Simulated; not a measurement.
Timings for C6H6FNS: HF and r²SCAN

C6H6FNS (SMILES N#CCC1=CSCC1F) has 15 atoms, and is taken here as neutral and with spin multiplicity 1. A run at the r²SCAN-D4/def2-SVP level (160 basis functions) needed 2.5 s, on 4 threads of an Arm Neoverse V1. Every run below took under ten seconds.

Neighbour distances include: C–S 1.74 to 1.83 Å, C–F 1.39 Å, C–N 1.14 Å, C–C 1.33 to 1.53 Å. Single points, run with an electronic-structure code. Each run used 4 threads of an Arm Neoverse V1.

Method     Basis                     Energy (hartree)  Wall time  Notes
r²SCAN-D4  def2-SVP (160 functions)  −784.34625        2.5 s      no search from other starts
HF         STO-3G (55 functions)     −772.85528        0.26 s

No ratio is drawn from the two times, since the runs differ in settings.

The r²SCAN-D4/def2-SVP run was launched with:
    dft run input.yaml --threads 4 --pin off --max-ram 7830MiB --events-out events.jsonl --progress --plain --runs-dir runs

Each time is the wall time of a single run on a shared host, where other jobs can slow it. The times of the program are those of a development build of December 2026. Unless noted, its times include a search for a lower state from other starts. The results hold for the settings shown, and need not be converged.
